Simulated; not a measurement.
# Timings for WH3OF3: PBE and B3LYP

WH3OF3 has 8 atoms, and is taken here as neutral and with spin multiplicity 1. A geometry optimisation at the B3LYP/def2-SVP level (103 basis functions) took 65 s, on 2 threads of an Arm Neoverse V1.

Neighbour distances at the start: W–F 1.85 Å, W–O 1.94 Å, W–H 1.72 Å, O–H 1.01 Å. Geometry optimisation, run with an electronic-structure code. Settings: def2-SVP (103 functions); core potential. B3LYP took 65 s on 2 threads of an Arm Neoverse V1. Result: energy −443.50995 hartree, dipole 3.10 D.

Neighbour distances at the start: W–F 1.85 to 1.91 Å, W–O 1.84 Å, W–H 1.70 Å, O–H 0.97 Å. Geometry optimisation, run with an electronic-structure code. Settings: def2-SVP (103 functions); core potential. PBE-D4 took 32 s on 2 threads of an Arm Neoverse V1. Result: energy −443.18721 hartree, dipole 3.88 D.

The B3LYP run was launched with `dft run input.yaml --threads 2 --pin off --max-ram 3072MiB --backend cpu --events-out ev --progress --plain --runs-dir out`.

Each time is the wall time of a single run on a shared host, where other jobs can slow it. The times of the program are those of a development build of December 2026. Unless noted, its times include a search for a lower state from other starts. The results hold for the settings shown, and need not be converged.
